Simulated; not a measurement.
# The cost of calculations on C4H8Si2

C4H8Si2 (SMILES [SiH3]C1=CC=C[SiH2]1) has 14 atoms, and is taken here as neutral and with spin multiplicity 1. A run at the CCSD(T)/def2-SVP level (132 basis functions) needed 9.0 s, on 2 threads of an Intel Xeon 6975P-C (Granite Rapids).

Neighbour distances: Si–C 1.86 to 1.89 Å, C–C 1.36 to 1.48 Å, Si–H 1.51 Å, C–H 1.10 to 1.11 Å. Single points, computed with an electronic-structure code. Each one ran with 2 threads of an Intel Xeon 6975P-C (Granite Rapids).
- MP2 (def2-TZVPP, 320 functions; 14 frozen orbitals): 9.3 s; energy −734.91256 hartree, correlation energy −0.87794 hartree
- CCSD(T) (def2-SVP, 132 functions; 14 frozen orbitals): 9.0 s; energy −734.47808 hartree, correlation energy −0.81737 hartree

No cost ratio is given, since the runs differ in settings.

Another geometry was used too. Neighbour distances: Si–C 1.87 to 1.90 Å, C–C 1.34 to 1.45 Å, Si–H 1.46 to 1.47 Å, C–H 1.08 Å. Single point, run with an electronic-structure code. Settings: def2-SVP (132 functions); no search from other starts. r²SCAN-D4 took 1.7 s on 2 threads of an Intel Xeon 6975P-C (Granite Rapids). Result: energy −735.73300 hartree, HOMO–LUMO gap 3.49 eV.

The CCSD(T)/def2-SVP run was launched with `dft run input.yaml --threads 2 --pin off --max-ram 5220MiB --events-out events.jsonl --progress --plain --runs-dir runs`.

Each time is the wall time of a single run on a shared host, where other jobs can slow it. The program was a development build of December 2026, and later builds may differ in speed. Unless noted, its times include a search for a lower state from other starts. Results belong to these settings; their convergence is not shown here.
